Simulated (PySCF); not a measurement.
CeH5O: results and run times by method

CeH5O has 7 atoms, and is taken here as neutral and with spin multiplicity 1. A run at the r²SCAN level (72 basis functions) took 4.2 s in PySCF, on 2 threads of an Arm Neoverse V2, building on an earlier run. Every run below took under ten seconds.

Neighbour distances: Ce–O 2.46 Å, Ce–H 2.11 to 2.45 Å, O–H 0.96 to 1.02 Å. Single points with forces, computed with PySCF 2.14.0. Settings: Ce lcecp-1-SVP with ECP47, H def2-SVP, O def2-SVP (72 functions); density fitting; one f electron in the core, outside the multiplicity; started from an earlier run. Each one ran with 2 threads of an Arm Neoverse V2.

Method  Energy (hartree)  HOMO–LUMO gap (eV)  Dipole (D)  Wall time
BLYP    −110.29021        3.00                3.85        3.1 s
r²SCAN  −110.31793        3.75                3.81        4.2 s

No ratio is drawn from the two times, because of a start from an earlier run.

The r²SCAN run was launched with:
    OMP_NUM_THREADS=2 python run.py

Each time is the wall time of a single run on a host shared with other jobs, which makes it rough. The results hold for the settings shown, and need not be converged.
